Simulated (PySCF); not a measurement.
How long does B3LYP take for C7H12SSi?

C7H12SSi (SMILES C=CC(C=C)C=CS[SiH3]) has 21 atoms, and is taken here as neutral and with spin multiplicity 1. An NMR calculation at the B3LYP/pcSseg-1 level (227 basis functions) needed 85 s in PySCF, on 1 thread of an Arm Neoverse N1. Every run below took under five minutes.

Neighbour distances include: Si–S 2.15 Å, C–S 1.78 Å, C–C 1.33 to 1.51 Å, Si–H 1.49 Å. NMR calculations, run with PySCF 2.14.0 (with in-house routines). Settings: pcSseg-1 (227 functions); density fitting. Hardware for each run: 1 thread of an Arm Neoverse N1.

Method  Mean C shielding (ppm)  Mean H shielding (ppm)  HOMO–LUMO gap (eV)  Wall time  Notes
B3LYP   54.4                    26.22                   5.72                85 s
PBE0    60.0                    26.00                   6.13                93 s       also field gradients

No cost ratio is given, since the runs differ in settings.

Each time is the wall time of a single run on a host shared with other jobs, which makes it rough. Results belong to these settings; their convergence is not shown here.
